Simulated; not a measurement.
# The cost of calculations on NaSnH3

NaSnH3 has 5 atoms, and is taken here as neutral and with spin multiplicity 1. A run at the CCSD(T)/def2-TZVPP level (124 basis functions) took 16 s, on 2 threads of an Arm Neoverse V2. Every run below took under a minute.

Neighbour distances: Na–Sn 2.91 Å, Sn–H 1.73 Å. Single points, computed with an electronic-structure code. Settings: def2-TZVPP (124 functions); core potential. Hardware for each run: 2 threads of an Arm Neoverse V2.
- PBE-D4: 1.6 s; energy −378.25679 hartree
- r²SCAN-D4: 2.8 s; energy −378.42957 hartree
- B3LYP-D4: 1.9 s; energy −378.48110 hartree
- PBE0-D4: 1.8 s; energy −378.28420 hartree, HOMO–LUMO gap 3.60 eV
- ωB97M-V: 6.0 s; energy −378.30434 hartree
- CCSD(T) (5 frozen orbitals): 16 s; energy −377.48312 hartree, correlation energy −0.54846 hartree

At the same numerical settings on the same kind of machine, r²SCAN-D4 took about 1.7 times as long as PBE-D4, ωB97M-V about 3.8 times and CCSD(T) about 10 times.

The CCSD(T) run was launched with `dft run in.yaml --threads 2 --pin off --events-out ev --progress --plain --max-ram 4352MiB`.

Times are wall-clock times, each measured once on a shared host, where other jobs can slow it. The program was a development build of December 2026, and later builds may differ in speed. Unless noted, its times include a search for a lower state from other starts. The results hold for the settings shown, and need not be converged.
